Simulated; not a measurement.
# Timings for C2H7Ge: BLYP, CCSD(T) and more

C2H7Ge (SMILES [CH3][GeH][CH3]) has 10 atoms, and is taken here as neutral and with spin multiplicity 2. A run at the CCSD(T)/def2-TZVPP level (208 basis functions) needed 4.5 min, on 4 threads of an Arm Neoverse V1. Every run below took under five minutes.

Neighbour distances: Ge–C 1.96 Å, Ge–H 1.55 Å, C–H 1.09 Å. Single points, run with an electronic-structure code. Settings: unrestricted. Each run used 4 threads of an Arm Neoverse V1.

| Method | Basis | Energy (hartree) | Correlation energy (hartree) | Dipole (D) | Wall time | Notes |
| --- | --- | --- | --- | --- | --- | --- |
| BLYP-D4 | def2-TZVPP (208 functions) | −2157.43649 | – | – | 2.5 s |  |
| revPBE-D4 | def2-TZVPP (208 functions) | −2157.25805 | – | – | 2.5 s |  |
| B97M-V | def2-TZVPP (208 functions) | −2157.03515 | – | – | 11 s |  |
| r²SCAN-D4 | def2-TZVPP (208 functions) | −2157.36470 | – | 0.84 | 6.5 s | also forces |
| HSE06-D4 | def2-TZVPP (208 functions) | −2157.05936 | – | – | 3.9 s |  |
| PBE0-D4 | def2-TZVPP (208 functions) | −2157.06463 | – | – | 3.6 s |  |
| ωB97X-V | def2-TZVPP (208 functions) | −2157.20743 | – | – | 10 s |  |
| PBE-QIDH | def2-TZVPP (208 functions) | −2156.72191 | – | – | 5.5 s | 11 frozen orbitals |
| MP2 | def2-QZVPP (413 functions) | −2156.11835 | −0.88813 | – | 30 s | 11 frozen orbitals |
| RPA@PBE | def2-TZVPP (208 functions) | −2156.15556 | −1.01695 | – | 6.5 s | 11 frozen orbitals |
| CCSD(T) | def2-TZVPP (208 functions) | −2155.84584 | −0.66144 | – | 4.5 min | 11 frozen orbitals |

No ratio to BLYP-D4/def2-TZVPP is drawn for the higher levels, because of different settings or searches for a lower state.

The CCSD(T)/def2-TZVPP run was launched with `dft run in.yaml --threads 4 --pin off --events-out ev --progress --plain --max-ram 10444MiB`.

Each time is the wall time of a single run on a shared host, where other jobs can slow it. The times of the program are those of a development build of December 2026. Unless noted, its times include a search for a lower state from other starts. Results belong to these settings; their convergence is not shown here.
